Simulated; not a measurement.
C6H6N2O at 2 levels of theory: results, times and hardware

C6H6N2O (SMILES C=C(C=O)c1ccn[nH]1) has 15 atoms, and is taken here as neutral and with spin multiplicity 1. A run at the r²SCAN-D4/def2-SVP level (156 basis functions) needed 2.7 s, on 4 threads of an Arm Neoverse V1. Every run below took under ten seconds.

Neighbour distances include: C–O 1.20 Å, N–N 1.32 Å, C–N 1.32 to 1.36 Å, C–C 1.34 to 1.48 Å. Single points, computed with an electronic-structure code. Each run used 4 threads of an Arm Neoverse V1.

Method     Basis                     Energy (hartree)  Wall time  Notes
r²SCAN-D4  def2-SVP (156 functions)  −416.39116        2.7 s      no search from other starts
HF         STO-3G (51 functions)     −409.13953        0.24 s

No cost ratio is given, since the runs differ in settings.

The r²SCAN-D4/def2-SVP run was launched with:
    dft run input.yaml --threads 4 --pin off --max-ram 7830MiB --events-out events.jsonl --progress --plain --runs-dir runs

Each time is the wall time of a single run on a shared host, where other jobs can slow it. The times of the program are those of a development build of December 2026. Unless noted, its times include a search for a lower state from other starts. The results hold for the settings shown, and need not be converged.
